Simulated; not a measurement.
The cost of calculations on Na2Br

Na2Br has 3 atoms, and is taken here as neutral and with spin multiplicity 4, which need not be its ground state. A run at the CCSD(T)/def2-TZVPP level (112 basis functions) took 9.0 s, on 4 threads of an Arm Neoverse V2, building on an earlier run.

No bond of normal length joins Na, Na and Br, which come within 4.01 Å. Single points, computed with an electronic-structure code. Settings: unrestricted; no search from other starts. Each run used 4 threads of an Arm Neoverse V2.

Method        Basis                       Energy (hartree)  Correlation energy (hartree)  Wall time  Notes
LDA           def2-TZVP (112 functions)   −2893.39592       –                             1.4 s      started from an earlier run
PBE-D4        def2-TZVP (112 functions)   −2898.05099       –                             2.9 s      started from an earlier run
r²SCAN-D4     def2-TZVP (112 functions)   −2898.58540       –                             8.0 s      started from an earlier run
HF            STO-3G (36 functions)       −2863.97416       –                             0.20 s
CAM-B3LYP-D4  def2-TZVP (112 functions)   −2898.77785       –                             5.5 s      started from an earlier run
HSE06-D4      def2-TZVP (112 functions)   −2898.16471       –                             4.1 s      started from an earlier run
ωB97M-V       def2-TZVP (112 functions)   −2898.48023       –                             21 s       started from an earlier run
MP2           def2-TZVP (112 functions)   −2896.67323       −0.57742                      1.2 s      11 frozen orbitals; started from an earlier run
RPA@PBE       def2-TZVP (112 functions)   −2896.97950       −0.90588                      3.1 s      11 frozen orbitals; started from an earlier run
CCSD(T)       def2-TZVPP (112 functions)  −2896.70760       −0.61179                      9.0 s      11 frozen orbitals; started from an earlier run

No ratio to PBE-D4/def2-TZVP is drawn for the higher levels, because of different settings or a start from an earlier run.

The CCSD(T)/def2-TZVPP run was launched with:
    dft run in.yaml --threads 4 --pin off --events-out ev --progress --plain --max-ram 3916MiB

Each time is the wall time of a single run on a host shared with other jobs, which makes it rough. The times of the program are those of a development build of December 2026. Results belong to these settings; their convergence is not shown here.
